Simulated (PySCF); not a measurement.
# Timings for TlCl4: BP86, TPSSh and more

TlCl4 has 5 atoms, and is taken here with a charge of −1 and with spin multiplicity 1. A run at the TPSSh level (98 basis functions) needed 5.2 s in PySCF, on 2 threads of an Arm Neoverse V2, building on an earlier run. Every run below took under ten seconds.

Neighbour distances: Tl–Cl 2.50 Å. Single points with forces, run with PySCF 2.14.0. Settings: Tl def2-SVP with ECP60, Cl def2-SVP (98 functions); density fitting; started from an earlier run. Each one ran with 2 threads of an Arm Neoverse V2.

| Method | Energy (hartree) | HOMO–LUMO gap (eV) | Wall time |
| --- | --- | --- | --- |
| BP86 | −2013.30436 | 3.08 | 3.2 s |
| TPSS | −2013.02359 | 3.29 | 4.7 s |
| TPSSh | −2012.99653 | 4.14 | 5.2 s |
| ωB97X | −2013.01955 | 9.65 | 5.6 s |

No ratio to BP86 is drawn for TPSS, TPSSh or ωB97X, because of a start from an earlier run.

The TPSSh run was launched with `OMP_NUM_THREADS=2 python run.py`.

Times are wall-clock times, each measured once on a shared host, where other jobs can slow it. The results hold for the settings shown, and need not be converged.
